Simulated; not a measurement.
# Timings for C2H5AlGe: r²SCAN, CCSD(T) and more

C2H5AlGe has 9 atoms, and is taken here as neutral and with spin multiplicity 1. A run at the CCSD(T)/def2-SVP level (103 basis functions) needed 14 s, on 2 threads of an Intel Xeon at 2.5 GHz (Skylake/Cascade Lake). Every run below took under a minute.

Neighbour distances include: Al–Ge 2.74 Å, Ge–C 2.02 Å, Al–C 1.96 Å, Al–H 1.59 Å. Single points, computed with an electronic-structure code. Hardware for each run: 2 threads of an Intel Xeon at 2.5 GHz (Skylake/Cascade Lake).
- PBE0 (def2-TZVPD, 216 functions; also forces): 17 s; energy −2398.17368 hartree, HOMO–LUMO gap 3.66 eV, dipole 0.96 D
- MP2 (def2-TZVPP, 222 functions; 16 frozen orbitals): 14 s; energy −2396.57551 hartree, correlation energy −0.65664 hartree
- CCSD(T) (def2-SVP, 103 functions; 16 frozen orbitals): 14 s; energy −2396.09122 hartree, correlation energy −0.60843 hartree

No ratio to PBE0/def2-TZVPD is drawn for MP2/def2-TZVPP or CCSD(T)/def2-SVP, since the runs differ in settings.

Another geometry was used too. Neighbour distances include: Al–Ge 2.82 Å, Ge–C 2.07 Å, Al–C 2.00 Å, Al–H 1.55 Å. Single point, computed with an electronic-structure code. Settings: def2-SVP (103 functions); no search from other starts. r²SCAN-D4 took 3.3 s on 2 threads of an Intel Xeon at 2.5 GHz (Skylake/Cascade Lake). Result: energy −2398.12740 hartree, HOMO–LUMO gap 1.92 eV.

The CCSD(T)/def2-SVP run was launched with `dft run input.yaml --threads 2 --pin off --max-ram 4350MiB --events-out events.jsonl --progress --plain --runs-dir runs`.

Each time is the wall time of a single run on a host shared with other jobs, which makes it rough. The program was a development build of December 2026, and later builds may differ in speed. Unless noted, its times include a search for a lower state from other starts. The results hold for the settings shown, and need not be converged.
